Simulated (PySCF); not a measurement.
# The cost of calculations on C8H11NO

C8H11NO (SMILES C=CC=CC(=C)NC(C)=O) has 21 atoms, and is taken here as neutral and with spin multiplicity 1. An NMR calculation at the ωB97X-D/cc-pVDZ level (195 basis functions) needed 43 s in PySCF, on 1 thread of an Arm Neoverse V1. Every run below took under a minute.

Neighbour distances include: C–O 1.21 Å, C–N 1.36 to 1.41 Å, C–C 1.33 to 1.52 Å, N–H 1.01 Å. NMR calculations, computed with PySCF 2.14.0 (with in-house routines). Settings: density fitting. Each one ran with 1 thread of an Arm Neoverse V1.

| Method | Basis | Mean C shielding (ppm) | Mean H shielding (ppm) | HOMO–LUMO gap (eV) | Wall time |
| --- | --- | --- | --- | --- | --- |
| WP04 | 6-31G* (162 functions) | 76.0 | 28.18 | 4.12 | 25 s |
| ωB97X-D | cc-pVDZ (195 functions) | 80.9 | 27.07 | 8.46 | 43 s |

No ratio is drawn from the two times, since the runs differ in settings.

Each time is the wall time of a single run on a shared host, where other jobs can slow it. Results belong to these settings; their convergence is not shown here.
